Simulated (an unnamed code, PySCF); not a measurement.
# The cost of calculations on C4H8O2S

C4H8O2S (SMILES CSC1OCCO1) has 15 atoms, and is taken here as neutral and with spin multiplicity 1. An NMR calculation at the PBE0/pcSseg-1 level (166 basis functions) finished in 38 s in PySCF, on 1 thread of an Intel Xeon Platinum 8259CL (Cascade Lake).

Neighbour distances: C–S 1.81 to 1.87 Å, C–O 1.37 to 1.42 Å, C–C 1.54 Å, C–H 1.08 to 1.09 Å. NMR calculations, run with PySCF 2.14.0 (with in-house routines). Settings: density fitting. Each one ran with 1 thread of an Intel Xeon Platinum 8259CL (Cascade Lake).

| Method | Basis | Mean C shielding (ppm) | Mean H shielding (ppm) | HOMO–LUMO gap (eV) | Wall time | Notes |
| --- | --- | --- | --- | --- | --- | --- |
| BP86 | 6-31++G** (178 functions) | 128.7 | 27.73 | 4.94 | 26 s | continuum solvent, dimethylsulfoxide |
| PBE0 | pcSseg-1 (166 functions) | 120.1 | 28.00 | 7.32 | 38 s | also field gradients and fields on a grid |
| mPW1PW91 | 3-21G (83 functions) | 150.3 | 29.55 | 7.95 | 8.9 s |  |

No ratio to BP86/6-31++G** is drawn for PBE0/pcSseg-1 or mPW1PW91/3-21G, since the runs differ in settings.

Another geometry was used too. Neighbour distances: C–S 1.82 to 1.84 Å, C–O 1.39 to 1.41 Å, C–C 1.53 Å, C–H 1.08 to 1.10 Å. Single point, run with the unnamed code. Settings: def2-SVP (142 functions); no search from other starts. r²SCAN-D4 result: energy −705.29886 hartree.

The r²SCAN-D4/def2-SVP run was launched with `dft run input.yaml --threads 4 --pin off --max-ram 7830MiB --events-out events.jsonl --progress --plain --runs-dir runs`.

Times are wall-clock times, each measured once on a shared host, where other jobs can slow it. Results belong to these settings; their convergence is not shown here.
